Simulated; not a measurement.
CH6AlNOSi: results and run times by method

CH6AlNOSi has 11 atoms, and is taken here as neutral and with spin multiplicity 1. A run at the CCSD(T)/def2-TZVPP level (261 basis functions) took 79 s, on 4 threads of an Intel Xeon Platinum 8259CL (Cascade Lake). Every run below took under five minutes.

Neighbour distances include: Al–Si 2.49 Å, Si–O 1.66 Å, Al–O 1.75 Å, Al–N 1.99 Å. Single points, run with an electronic-structure code. Hardware for each run: 4 threads of an Intel Xeon Platinum 8259CL (Cascade Lake).

Method     Basis                       Energy (hartree)  Correlation energy (hartree)  HOMO–LUMO gap (eV)  Dipole (D)  Wall time  Notes
PBE-D4     def2-TZVPP (261 functions)  −703.29696        –                             4.66                3.69        3.3 s      also forces
r²SCAN-D4  def2-TZVPP (261 functions)  −703.64081        –                             5.35                3.71        5.5 s      also forces
B3LYP-D4   def2-TZVPP (261 functions)  −703.84096        –                             6.14                3.70        4.9 s      also forces
PBE0-D4    def2-TZVPP (261 functions)  −703.35811        –                             6.64                –           3.0 s
ωB97X-V    def2-TZVPP (261 functions)  −703.64288        –                             10.81               –           7.5 s
B2PLYP     def2-TZVPP (261 functions)  −703.41549        –                             –                   –           6.5 s      13 frozen orbitals
MP2        def2-QZVPP (491 functions)  −702.59302        −0.87753                      –                   –           23 s       13 frozen orbitals
CCSD(T)    def2-TZVPP (261 functions)  −702.57792        −0.88722                      –                   –           79 s       13 frozen orbitals

On like hardware and at like settings, r²SCAN-D4/def2-TZVPP took about 1.7 times as long as PBE-D4/def2-TZVPP, and B3LYP-D4/def2-TZVPP about 1.5 times. No ratio to PBE-D4/def2-TZVPP is drawn for the other higher levels, since the runs differ in settings.

The CCSD(T)/def2-TZVPP run was launched with:
    dft run in.yaml --threads 4 --pin off --events-out ev --progress --plain --max-ram 10444MiB

Times are wall-clock times, each measured once on a shared host, where other jobs can slow it. The program was a development build of December 2026, and later builds may differ in speed. Unless noted, its times include a search for a lower state from other starts. The results hold for the settings shown, and need not be converged.
